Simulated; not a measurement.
# C2H7ClSi at 2 levels of theory: results, times and hardware

C2H7ClSi (SMILES CC([SiH3])Cl) has 11 atoms, and is taken here as neutral and with spin multiplicity 3, which need not be its ground state. A run at the ωB97M-V/aug-cc-pVTZ level (353 basis functions) took 2.0 min, on 4 threads of an Arm Neoverse V1.

Neighbour distances include: C–Cl 1.86 Å, Si–C 1.96 Å, C–C 1.54 Å, Si–H 1.46 to 1.47 Å. The geometry need not be a minimum. Single point with forces, run with an electronic-structure code. Settings: def2-mTZVP (103 functions); restricted open-shell. LC-ωPBE took 6.0 s on 4 threads of an Arm Neoverse V1. Result: energy −829.64581 hartree, dipole 1.35 D.

Another geometry was used too. Neighbour distances: C–C 1.89 Å. No bond of normal length joins its 10 pieces, which come within 1.36 Å. The geometry need not be a minimum. Single point, computed with an electronic-structure code. Settings: aug-cc-pVTZ (353 functions); unrestricted; density fitting; scalar-relativistic. ωB97M-V took 2.0 min on 4 threads of an Arm Neoverse V1. Result: energy −831.42815 hartree.

The ωB97M-V/aug-cc-pVTZ run was launched with `dft run in.yaml --threads 4 --pin off --events-out ev --progress --plain --max-ram 10444MiB`.

Each time is the wall time of a single run on a shared host, where other jobs can slow it. The times of the program are those of a development build of December 2026. Unless noted, its times include a search for a lower state from other starts. Results belong to these settings; their convergence is not shown here.
